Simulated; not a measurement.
# C10H24GeO3: results and run times by method

C10H24GeO3 has 38 atoms, and is taken here as neutral and with spin multiplicity 3, which need not be its ground state. A run at the PBE0-D4/def2-TZVP level (595 basis functions) took 9.0 s, on one NVIDIA H100 GPU and 2 threads of an AMD EPYC 7R13 (Zen 3). Every run below took under a minute.

Neighbour distances include: Ge–O 1.77 to 1.79 Å, Ge–C 1.93 Å, C–O 1.43 Å, C–C 1.52 Å. Single points, run with an electronic-structure code. Settings: def2-TZVP (595 functions); unrestricted; no search from other starts; density fitting. Hardware for each run: one NVIDIA H100 GPU and 2 threads of an AMD EPYC 7R13 (Zen 3).
- PBE-D4 (started from an earlier run): 8.0 s; energy −2697.22146 hartree
- r²SCAN-D4 (started from an earlier run): 12 s; energy −2697.93609 hartree
- PBE0-D4: 9.0 s; energy −2697.30897 hartree

No ratio to PBE-D4 is drawn for r²SCAN-D4 or PBE0-D4, because of different settings or a start from an earlier run.

The PBE0-D4 run was launched with `dft run in.yaml --threads 2 --pin off --events-out ev --progress --plain --max-ram 22528MiB --backend cuda --devices 0, --max-vram 18GiB`.

Each time is the wall time of a single run on a host shared with other jobs, which makes it rough. Other jobs may have used the GPU too. The times of the program are those of a development build of December 2026. Results belong to these settings; their convergence is not shown here.
